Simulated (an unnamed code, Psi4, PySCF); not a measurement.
How long does CCSD(T) take for C2H5FO?

C2H5FO (SMILES COCF) has 9 atoms, and is taken here as neutral and with spin multiplicity 1. A run at the CCSD(T)/def2-TZVPP level (194 basis functions) needed 43 s in the unnamed code, on 4 threads of an Arm Neoverse V1.

Neighbour distances: C–F 1.38 Å, C–O 1.36 to 1.41 Å, C–H 1.09 to 1.10 Å. Single points, computed with the unnamed code. Hardware for each run: 4 threads of an Arm Neoverse V1.

Method      Basis                       Energy (hartree)  Correlation energy (hartree)  HOMO–LUMO gap (eV)  Dipole (D)  Wall time  Notes
LDA         def2-TZVPP (194 functions)  −252.45966        –                             7.50                –           0.70 s
revPBE-D4   def2-TZVPP (194 functions)  −254.31167        –                             7.56                –           1.1 s
B97M-V      def2-TZVPP (194 functions)  −254.31821        –                             8.20                –           4.5 s
r²SCAN-D4   def2-TZVPP (194 functions)  −254.25181        –                             8.64                1.64        2.5 s      also forces
HSE06-D4    def2-TZVPP (194 functions)  −254.09772        –                             9.22                –           1.5 s
PBE0-D4     def2-TZVPP (194 functions)  −254.11015        –                             10.00               –           1.4 s
r²SCANh-D4  def2-TZVPP (194 functions)  −254.23855        –                             9.51                –           2.6 s
PBE-QIDH    def2-TZVPP (194 functions)  −254.07361        –                             –                   –           2.5 s      4 frozen orbitals
MP2         def2-QZVPP (378 functions)  −253.95143        −0.89882                      –                   –           9.5 s      4 frozen orbitals
RPA@PBE     def2-TZVPP (194 functions)  −254.31394        −1.32069                      –                   –           2.6 s      4 frozen orbitals
CCSD(T)     def2-TZVPP (194 functions)  −253.92916        −0.88831                      –                   –           43 s       4 frozen orbitals

At the same numerical settings on the same kind of machine, PBE-QIDH/def2-TZVPP took about 2.4 times as long as revPBE-D4/def2-TZVPP, RPA@PBE/def2-TZVPP about 2.5 times and CCSD(T)/def2-TZVPP about 40 times. No ratio to revPBE-D4/def2-TZVPP is drawn for r²SCAN-D4/def2-TZVPP or MP2/def2-QZVPP, since the runs differ in settings.

Neighbour distances: C–F 1.38 Å, C–O 1.36 to 1.41 Å, C–H 1.09 to 1.10 Å. Single points, run with Psi4 1.11. Settings: density fitting. Hardware for each run: 2 threads of an AMD EPYC 7R43 (Zen 3).

Method     Basis                       Energy (hartree)  Correlation energy (hartree)  HOMO–LUMO gap (eV)  Dipole (D)  Notes
PBE-D4     def2-TZVPP (194 functions)  −254.10011        –                             7.54                1.58
r²SCAN-D4  def2-TZVPP (194 functions)  −254.25192        –                             8.64                1.64
B3LYP-D4   def2-TZVPP (194 functions)  −254.39301        –                             9.40                1.70
MP2        def2-QZVPP (378 functions)  −253.95107        −0.89855                      –                   –           4 frozen orbitals; density fitting for correlation
CCSD(T)    def2-TZVPP (194 functions)  −253.92965        −0.88888                      –                   –           4 frozen orbitals; density fitting for correlation

No ratio to PBE-D4/def2-TZVPP is drawn for the higher levels, since the runs differ in settings.

Another geometry was used too. Neighbour distances: C–F 1.38 Å, C–O 1.36 to 1.42 Å, C–H 1.09 to 1.10 Å. NMR calculations, computed with PySCF 2.14.0 (with in-house routines). Settings: density fitting. Hardware for each run: 1 thread of an Intel Xeon Platinum 8488C (Sapphire Rapids).

Method  Basis                          Mean C shielding (ppm)  Mean H shielding (ppm)  HOMO–LUMO gap (eV)  Notes
PW91    6-311+G(2d,p) (138 functions)  99.5                    27.34                   6.59                also field gradients
PBE0    pcSseg-2 (214 functions)       100.7                   27.27                   9.24

The CCSD(T)/def2-TZVPP (unnamed code) run was launched with:
    dft run in.yaml --threads 4 --pin off --events-out ev --progress --plain --max-ram 10444MiB

Each time is the wall time of a single run on a host shared with other jobs, which makes it rough. The times of the unnamed code are those of a development build of December 2026. Unless noted, its times include a search for a lower state from other starts. The results hold for the settings shown, and need not be converged.
